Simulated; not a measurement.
C2H6MoS2 at 2 levels of theory: results, times and hardware

C2H6MoS2 has 11 atoms, and is taken here with a charge of +1 and with spin multiplicity 2. A run at the RPA@HF/def2-TZVPD level (260 basis functions) took 88 s, on 4 threads of an Arm Neoverse V2. Every run below took under five minutes.

Neighbour distances: Mo–S 2.09 Å, Mo–C 2.08 Å, C–H 1.09 to 1.10 Å. Single points, computed with an electronic-structure code. Settings: unrestricted; core potential. Hardware for each run: 4 threads of an Arm Neoverse V2.

Method    Basis                       Energy (hartree)  Correlation energy (hartree)  Wall time  Notes
r²SCAN50  def2-TZVP (212 functions)   −943.99721        –                             32 s
RPA@HF    def2-TZVPD (260 functions)  −942.84111        −1.24039                      88 s       12 frozen orbitals

No ratio is drawn from the two times, since the runs differ in settings. ⟨S²⟩ of the unrestricted determinant reaches 1.36, against 0.75 for a pure spin state.

The RPA@HF/def2-TZVPD run was launched with:
    dft run in.yaml --threads 4 --pin off --events-out ev --progress --plain --max-ram 11315MiB

Each time is the wall time of a single run on a shared host, where other jobs can slow it. The program was a development build of December 2026, and later builds may differ in speed. Unless noted, its times include a search for a lower state from other starts. The results hold for the settings shown, and need not be converged.
